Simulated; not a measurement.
# Timings for C5H2N2O2: r²SCAN, CCSD(T) and more

C5H2N2O2 (SMILES N#Cc1cnc(C=O)o1) has 11 atoms, and is taken here as neutral and with spin multiplicity 1. A run at the CCSD(T)/def2-SVP level (136 basis functions) took 1.9 min, on 2 threads of an Intel Xeon at 2.5 GHz (Skylake/Cascade Lake). Every run below took under five minutes.

Neighbour distances: C–O 1.22 to 1.37 Å, C–N 1.17 to 1.37 Å, C–C 1.39 to 1.48 Å, C–H 1.10 to 1.13 Å. Single points, computed with an electronic-structure code. Each run used 2 threads of an Intel Xeon at 2.5 GHz (Skylake/Cascade Lake).

| Method | Basis | Energy (hartree) | Correlation energy (hartree) | Wall time | Notes |
| --- | --- | --- | --- | --- | --- |
| MP2 | def2-TZVPP (307 functions) | −450.84657 | −1.60714 | 58 s | 9 frozen orbitals |
| CCSD(T) | def2-SVP (136 functions) | −450.10262 | −1.38662 | 1.9 min | 9 frozen orbitals |

No cost ratio is given, since the runs differ in settings.

Another geometry was used too. Neighbour distances: C–O 1.20 to 1.35 Å, C–N 1.15 to 1.34 Å, C–C 1.38 to 1.47 Å, C–H 1.07 to 1.11 Å. Single point, run with an electronic-structure code. Settings: def2-SVP (136 functions); no search from other starts. r²SCAN-D4 took 6.0 s on 2 threads of an Intel Xeon at 2.5 GHz (Skylake/Cascade Lake). Result: energy −451.04955 hartree, HOMO–LUMO gap 3.12 eV.

The CCSD(T)/def2-SVP run was launched with `dft run input.yaml --threads 2 --pin off --max-ram 5220MiB --events-out events.jsonl --progress --plain --runs-dir runs`.

Times are wall-clock times, each measured once on a shared host, where other jobs can slow it. The times of the program are those of a development build of December 2026. Unless noted, its times include a search for a lower state from other starts. Results belong to these settings; their convergence is not shown here.
